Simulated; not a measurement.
# Timings for Rh3Pt: PBE and r²SCAN

The system is a crystal of composition Rh3Pt. A relaxation of cell and atoms at the r²SCAN level (4 atoms, 16×16×16 k mesh) took 4.9 min, on 1 thread of a virtual AMD Turin (Zen 5). Every run below took under ten minutes.

Starting cell: 4 atoms, space group I4/mmm, edges of 4.706 Å, angles of 131.9°, 131.9° and 70.4°, 14.16 Å³ per atom. Relaxations of cell and atoms, computed with an electronic-structure code. Settings: a 16×16×16 k mesh; no spin polarisation.
- PBE-D3(BJ) (plane waves to 420 eV with PAW): 3.9 min on 1 thread of an Arm Neoverse V1; relaxed volume 14.01 Å³/atom, no gap
- r²SCAN (plane waves to 500 eV with PAW): 4.9 min on 1 thread of a virtual AMD Turin (Zen 5); relaxed volume 14.10 Å³/atom, no gap

No cost ratio is given, since the runs differ in hardware and settings.

The r²SCAN run was launched with `dft run input.yaml --threads 1 --pin off --max-ram 3072MiB --backend cpu --events-out ev --progress --plain --runs-dir out`.

Times are wall-clock times, each measured once on a host shared with other jobs, which makes it rough. The times of the program are those of a development build of December 2026. The results hold for the settings shown, and need not be converged.
